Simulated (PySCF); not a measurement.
# C3H3 at 3 levels of theory: results, times and hardware

C3H3 has 6 atoms, and is taken here with a charge of −1 and with spin multiplicity 3, which need not be its ground state. A run at the PBE0-D3(BJ)/ma-def2-TZVP level (123 basis functions) finished in 11 s in PySCF, on 1 thread of an Arm Neoverse N1. Every run below took under a minute.

Neighbour distances: C–C 1.32 to 1.46 Å, C–H 1.09 to 1.10 Å. Single points, run with PySCF 2.14.0 (with in-house routines). Settings: ma-def2-TZVP (123 functions); unrestricted; density fitting. Hardware for each run: 1 thread of an Arm Neoverse N1.
- TPSS-D3(BJ): 30 s; energy −115.99073 hartree
- M06-2X: 39 s; energy −115.89117 hartree
- PBE0-D3(BJ): 11 s; energy −115.81162 hartree

With matching settings and hardware, M06-2X took about 1.3 times as long as TPSS-D3(BJ). No ratio to TPSS-D3(BJ) is drawn for PBE0-D3(BJ), since the runs differ in settings. The highest filled level lies above zero in at least one run, where the extra charge is then held only by the finite basis.

Each time is the wall time of a single run on a shared host, where other jobs can slow it. The results hold for the settings shown, and need not be converged.
